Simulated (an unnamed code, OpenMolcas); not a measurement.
# Timings for C2H2S: PBE, PBE0 and more

C2H2S (SMILES C=[C][S-]) has 5 atoms, and is taken here with a charge of −1 and with spin multiplicity 2.

Neighbour distances: C–S 1.66 Å, C–C 1.32 Å, C–H 1.09 to 1.10 Å. Single points, run with the unnamed code. Settings: STO-3G (21 functions); unrestricted. Each one ran with 1 thread of an Arm Neoverse V2.

| Method | Energy (hartree) | Correlation energy (hartree) | Wall time | Notes |
| --- | --- | --- | --- | --- |
| PBE | −469.74372 | – | 1.7 s |  |
| revPBE | −469.94450 | – | 1.8 s |  |
| r²SCAN | −469.97608 | – | 5.1 s |  |
| HF | −468.88738 | – | 0.14 s |  |
| HSE06 | −469.79905 | – | 2.1 s |  |
| PBE0 | −469.81099 | – | 1.7 s |  |
| ωB97M-V | −470.04457 | – | 21 s |  |
| B2PLYP | −469.72072 | – | 1.7 s | 7 frozen orbitals |
| MP2 | −469.00578 | −0.11840 | 0.16 s | 7 frozen orbitals |
| RPA@PBE | −469.11571 | −0.24715 | 1.9 s | 7 frozen orbitals |
| CCSD(T) | −469.04312 | −0.15574 | 0.32 s | 7 frozen orbitals |
| CCSDT | −469.04403 | −0.15666 | 0.98 s | 7 frozen orbitals |
| CCSDT(Q) | −469.04441 | −0.15704 | 1.4 s | 7 frozen orbitals |
| CCSDTQ | −469.04443 | −0.15706 | 70 s | 7 frozen orbitals |
| full CI | −469.04443 | – | 55 s | 7 frozen orbitals |

No ratio to PBE is drawn for the higher levels, because of different settings or searches for a lower state. CCSDTQ lies 1.31 millihartree below CCSD(T).

The geometry is the same as above. Single points with forces, run with OpenMolcas 26.06. Settings: unrestricted. Hardware for each run: 1 thread of an Arm Neoverse N1.

| Method | Basis | Energy (hartree) |
| --- | --- | --- |
| PBE | def2-SVPD (83 functions) | −475.12755 |
| r²SCAN | def2-SVP (56 functions) | −475.30204 |
| HF | def2-SVP (56 functions) | −474.18250 |
| PBE0 | def2-SVP (56 functions) | −475.13839 |

The highest filled level lies above zero in at least one run, where the extra charge is then held only by the finite basis.

The PBE0/def2-SVP run was launched with `pymolcas job.input > job.log`.

Each time is the wall time of a single run on a host shared with other jobs, which makes it rough. The unnamed code was a development build of December 2026, and later builds may differ in speed. Unless noted, its times include a search for a lower state from other starts. Results belong to these settings; their convergence is not shown here.
